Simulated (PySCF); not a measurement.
# C6H11N at 2 levels of theory: results, times and hardware

C6H11N (SMILES C=C1CCNCC1) has 18 atoms, and is taken here as neutral and with spin multiplicity 1. An NMR calculation at the PBE0/pcSseg-1 level (174 basis functions) finished in 17 s in PySCF, on 1 thread of an Arm Neoverse V2.

Neighbour distances: C–N 1.45 Å, C–C 1.32 to 1.54 Å, N–H 1.02 Å, C–H 1.08 to 1.09 Å. NMR calculation, run with PySCF 2.14.0 (with in-house routines). Settings: pcSseg-1 (174 functions); density fitting. PBE0 took 17 s on 1 thread of an Arm Neoverse V2. Result: mean C shielding 109.5 ppm, mean H shielding 29.00 ppm, HOMO–LUMO gap 6.59 eV.

Neighbour distances: C–N 1.45 Å, C–C 1.32 to 1.54 Å, N–H 1.02 Å, C–H 1.08 to 1.09 Å. NMR calculation, run with PySCF 2.14.0 (with in-house routines). Settings: pcSseg-1 (174 functions); density fitting. PBE took 37 s on 1 thread of an Arm Neoverse V1. Result: mean C shielding 103.8 ppm, mean H shielding 28.86 ppm, HOMO–LUMO gap 4.28 eV.

Times are wall-clock times, each measured once on a host shared with other jobs, which makes it rough. The results hold for the settings shown, and need not be converged.
